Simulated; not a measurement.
# Timings for Al2SnH2O: HF and r²SCAN

Al2SnH2O has 6 atoms, and is taken here as neutral and with spin multiplicity 3, which need not be its ground state. A run at the r²SCAN-D4/def2-SVP level (86 basis functions) took 5.7 s, on 1 thread of an Arm Neoverse V1. Every run below took under ten seconds.

Neighbour distances: Al–Sn 2.66 Å, Al–Al 2.96 Å, Al–O 1.69 Å, Al–H 1.54 to 1.55 Å. Single points, computed with an electronic-structure code. Settings: unrestricted. Each one ran with 1 thread of an Arm Neoverse V1.

| Method | Basis | Energy (hartree) | Wall time | Notes |
| --- | --- | --- | --- | --- |
| r²SCAN-D4 | def2-SVP (86 functions) | −775.42525 | 5.7 s | no search from other starts; core potential |
| HF | STO-3G (52 functions) | −6516.34958 | 1.4 s |  |

No cost ratio is given, since the runs differ in settings.

The r²SCAN-D4/def2-SVP run was launched with `dft run input.yaml --threads 1 --pin off --max-ram 2610MiB --events-out events.jsonl --progress --plain --runs-dir runs`.

Times are wall-clock times, each measured once on a host shared with other jobs, which makes it rough. The program was a development build of December 2026, and later builds may differ in speed. Unless noted, its times include a search for a lower state from other starts. The results hold for the settings shown, and need not be converged.
